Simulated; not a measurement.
# How long does CCSD(T) take for Li5H4?

Li5H4 has 9 atoms, and is taken here as neutral and with spin multiplicity 2. A run at the CCSD(T)/def2-TZVPP level (151 basis functions) needed 29 s, on 4 threads of an Arm Neoverse V2, building on an earlier run. Every run below took under a minute.

Neighbour distances: Li–Li 2.59 to 3.07 Å, Li–H 1.67 to 1.89 Å. Single points, run with an electronic-structure code. Settings: unrestricted; no search from other starts; started from an earlier run. Hardware for each run: 4 threads of an Arm Neoverse V2.

| Method | Basis | Energy (hartree) | Correlation energy (hartree) | Dipole (D) | Wall time | Notes |
| --- | --- | --- | --- | --- | --- | --- |
| LDA | def2-TZVP (94 functions) | −39.27540 | – | – | 0.50 s |  |
| PBE-D4 | def2-TZVP (94 functions) | −39.89329 | – | 2.16 | 1.0 s | also forces |
| r²SCAN-D4 | def2-TZVP (94 functions) | −39.99117 | – | – | 1.8 s |  |
| PBE0-D4 | def2-TZVP (94 functions) | −39.92132 | – | – | 1.0 s |  |
| r²SCANh-D4 | def2-TZVP (94 functions) | −39.99048 | – | – | 1.8 s |  |
| CCSD(T) | def2-TZVPP (151 functions) | −39.93767 | −0.33739 | – | 29 s | no frozen orbitals |

No ratio to PBE-D4/def2-TZVP is drawn for the higher levels, since the runs differ in settings.

The CCSD(T)/def2-TZVPP run was launched with `dft run in.yaml --threads 4 --pin off --events-out ev --progress --plain --max-ram 3916MiB`.

Each time is the wall time of a single run on a shared host, where other jobs can slow it. The program was a development build of December 2026, and later builds may differ in speed. Results belong to these settings; their convergence is not shown here.
